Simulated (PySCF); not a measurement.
# C2H10N2Na at 2 levels of theory: results, times and hardware

C2H10N2Na has 15 atoms, and is taken here with a charge of +1 and with spin multiplicity 1. An NMR calculation at the PBE0/pcSseg-1 level (134 basis functions) took 13 s in PySCF, on 1 thread of an Arm Neoverse V2. Every run below took under a minute.

Neighbour distances: Na–N 2.36 Å, C–N 1.47 Å, N–H 1.02 Å, C–H 1.10 Å. TDDFT calculation with polarisability, computed with PySCF 2.14.0 (with in-house routines). Settings: def2-SVPD (178 functions); density fitting. CAM-B3LYP (6 singlets and 2 triplets) took 25 s on 1 thread of an Arm Neoverse V2. Result: lowest singlet excitation 6.67 eV, HOMO–LUMO gap 9.67 eV.

The geometry is the same as above. NMR calculation with field gradients, computed with PySCF 2.14.0 (with in-house routines). Settings: pcSseg-1 (134 functions); density fitting. PBE0 took 13 s on 1 thread of an Arm Neoverse V2. Result: mean C shielding 154.1 ppm, mean H shielding 29.32 ppm, HOMO–LUMO gap 7.65 eV.

Times are wall-clock times, each measured once on a shared host, where other jobs can slow it. The results hold for the settings shown, and need not be converged.
